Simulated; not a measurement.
# Timings for CH6GaNS: PBE, CCSD(T) and more

CH6GaNS has 10 atoms, and is taken here with a charge of +1 and with spin multiplicity 2. A run at the CCSD(T)/def2-TZVPP level (236 basis functions) took 11 s, on one NVIDIA H100 GPU and 2 threads of an AMD EPYC 7R13 (Zen 3). Every run below took under five minutes.

Neighbour distances include: Ga–S 2.21 Å, Ga–N 1.81 Å, Ga–C 1.95 Å, S–H 1.34 Å. Single points, computed with an electronic-structure code. Settings: unrestricted.

| Method | Basis | Energy (hartree) | Correlation energy (hartree) | Wall time | Hardware | Notes |
| --- | --- | --- | --- | --- | --- | --- |
| PBE-D4 | def2-TZVPP (236 functions) | −2418.73432 | – | 17 s | 2 threads, AMD EPYC 7R13 (Zen 3) |  |
| r²SCAN-D4 | def2-TZVPP (236 functions) | −2419.22350 | – | 34 s | 2 threads, AMD EPYC 7R13 (Zen 3) |  |
| B3LYP-D4 | def2-TZVPP (236 functions) | −2419.39444 | – | 11 s | 2 threads, AMD EPYC 7R13 (Zen 3) |  |
| PBE0-D4 | def2-TZVPP (236 functions) | −2418.80733 | – | 11 s | 2 threads, AMD EPYC 7R13 (Zen 3) |  |
| ωB97M-V | def2-TZVPP (236 functions) | −2419.11759 | – | 61 s | 2 threads, AMD EPYC 7R13 (Zen 3) |  |
| B2PLYP | def2-TZVPP (236 functions) | −2418.72810 | – | 33 s | 2 threads, AMD EPYC 7R13 (Zen 3) | 16 frozen orbitals |
| MP2 | def2-QZVPP (453 functions) | −2417.50537 | −1.03235 | 14 s | 1 × NVIDIA H100 + 2 threads, AMD EPYC 7R13 (Zen 3) | 16 frozen orbitals |
| CCSD(T) | def2-TZVPP (236 functions) | −2417.24232 | −0.82557 | 11 s | 1 × NVIDIA H100 + 2 threads, AMD EPYC 7R13 (Zen 3) | 16 frozen orbitals |

No ratio to PBE-D4/def2-TZVPP is drawn for the higher levels, because of different hardware or settings or searches for a lower state. The T1 diagnostic reaches 0.047, so coupled cluster is less dependable here than usual.

The CCSD(T)/def2-TZVPP run was launched with `dft run in.yaml --threads 2 --pin off --events-out ev --progress --plain --max-ram 22528MiB --backend cuda --devices 0, --max-vram 18GiB`.

Times are wall-clock times, each measured once on a host shared with other jobs, which makes it rough. Other jobs may have used the GPU too. The times of the program are those of a development build of December 2026. Unless noted, its times include a search for a lower state from other starts. Results belong to these settings; their convergence is not shown here.
